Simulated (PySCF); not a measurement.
# What mPW1PW91 and PBE0 cost for C3HBrClNS

C3HBrClNS (SMILES Clc1nscc1Br) has 8 atoms, and is taken here as neutral and with spin multiplicity 1. A run at the PBE0/def2-SVP level (129 basis functions) finished in 6.7 s in PySCF, on 1 thread of an Intel Xeon Platinum 8488C (Sapphire Rapids). Every run below took under a minute.

Neighbour distances include: C–Br 1.88 Å, C–Cl 1.70 Å, N–S 1.63 Å, C–S 1.71 Å. NMR calculation, run with PySCF 2.14.0 (with in-house routines). Settings: pcSseg-1 (162 functions); density fitting; continuum solvent, cyclohexane. mPW1PW91 took 18 s on 1 thread of an Intel Xeon Platinum 8488C (Sapphire Rapids). Result: mean C shielding 35.7 ppm, mean H shielding 23.12 ppm, HOMO–LUMO gap 6.04 eV.

The geometry is the same as above. Single point, run with PySCF 2.14.0 (with in-house routines). Settings: def2-SVP (129 functions); density fitting; continuum solvent, cyclohexane. PBE0 took 6.7 s on 1 thread of an Intel Xeon Platinum 8488C (Sapphire Rapids). Result: energy −3600.70892 hartree, HOMO–LUMO gap 6.05 eV, dipole 2.76 D.

Each time is the wall time of a single run on a shared host, where other jobs can slow it. The results hold for the settings shown, and need not be converged.
